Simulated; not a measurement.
# Timings for SiNH6OBr: PBE, CCSD(T) and more

SiNH6OBr has 10 atoms, and is taken here as neutral and with spin multiplicity 1. A run at the CCSD(T)/def2-TZVPP level (236 basis functions) took 92 s, on 8 threads of an Arm Neoverse V2. Every run below took under five minutes.

Neighbour distances include: Si–O 1.61 Å, Si–N 1.84 Å, Si–H 1.48 Å, O–H 0.98 Å. No bond of normal length joins SiNH6O and Br, which come within 1.95 Å. The geometry need not be a minimum. Single points, computed with an electronic-structure code. Each one ran with 8 threads of an Arm Neoverse V2.

| Method | Basis | Energy (hartree) | Correlation energy (hartree) | HOMO–LUMO gap (eV) | Wall time | Notes |
| --- | --- | --- | --- | --- | --- | --- |
| BLYP-D4 | def2-TZVPP (236 functions) | −2997.39374 | – | – | 1.1 s |  |
| PBE-D4 | def2-TZVPP (236 functions) | −2996.71108 | – | – | 1.1 s |  |
| B97M-V | def2-TZVPP (236 functions) | −2996.82260 | – | – | 4.2 s |  |
| r²SCAN-D4 | def2-TZVPP (236 functions) | −2997.28993 | – | – | 2.1 s |  |
| HF | STO-3G (43 functions) | −2961.33342 | – | – | 0.10 s |  |
| B3LYP-D4 | def2-TZVPP (236 functions) | −2997.46471 | – | – | 1.4 s |  |
| PBE0-D4 | def2-TZVPP (236 functions) | −2996.83508 | – | 6.10 | 1.6 s |  |
| ωB97M-V | def2-TZVPP (236 functions) | −2997.17529 | – | – | 4.8 s |  |
| PBE-QIDH | def2-TZVPP (236 functions) | −2996.42248 | – | – | 3.2 s | 16 frozen orbitals |
| MP2 | def2-QZVPP (453 functions) | −2995.63335 | −1.25159 | – | 22 s | 16 frozen orbitals |
| RPA@PBE | def2-TZVPP (236 functions) | −2995.66428 | −1.40523 | – | 2.9 s | 16 frozen orbitals |
| CCSD(T) | def2-TZVPP (236 functions) | −2995.26493 | −0.94843 | – | 92 s | 16 frozen orbitals |

At the same numerical settings on the same kind of machine, PBE-QIDH/def2-TZVPP took about 2.9 times as long as PBE-D4/def2-TZVPP, RPA@PBE/def2-TZVPP about 2.6 times and CCSD(T)/def2-TZVPP about 83 times. No ratio to PBE-D4/def2-TZVPP is drawn for MP2/def2-QZVPP, since the runs differ in settings.

The CCSD(T)/def2-TZVPP run was launched with `dft run in.yaml --threads 8 --pin off --events-out ev --progress --plain --max-ram 19148MiB`.

Each time is the wall time of a single run on a shared host, where other jobs can slow it. The times of the program are those of a development build of December 2026. Unless noted, its times include a search for a lower state from other starts. The results hold for the settings shown, and need not be converged.
